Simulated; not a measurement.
Timings for CSi5: PBE, PBE0 and more

CSi5 has 6 atoms, and is taken here with a charge of −1 and with spin multiplicity 2. A run at the PBE0-D4/def2-TZVPD level (252 basis functions) finished in 22 s, on 4 threads of an Intel Xeon 6975P-C (Granite Rapids). Every run below took under a minute.

Neighbour distances: Si–Si 2.44 to 2.55 Å, Si–C 1.90 to 2.26 Å. Single points, run with an electronic-structure code. Settings: def2-TZVPD (252 functions); unrestricted; no search from other starts. Hardware for each run: 4 threads of an Intel Xeon 6975P-C (Granite Rapids).

Method   Energy (hartree)  Wall time  Notes
PBE-D4   −1484.85442       8.5 s      started from an earlier run
B97M-V   −1485.24479       30 s       started from an earlier run
PBE0-D4  −1484.96537       22 s

No ratio to PBE-D4 is drawn for B97M-V or PBE0-D4, because of different settings or a start from an earlier run. The highest filled level lies above zero in at least one run, where the extra charge is then held only by the finite basis.

The PBE0-D4 run was launched with:
    dft run in.yaml --threads 4 --pin off --events-out ev --progress --plain --max-ram 4787MiB

Each time is the wall time of a single run on a shared host, where other jobs can slow it. The times of the program are those of a development build of December 2026. Results belong to these settings; their convergence is not shown here.
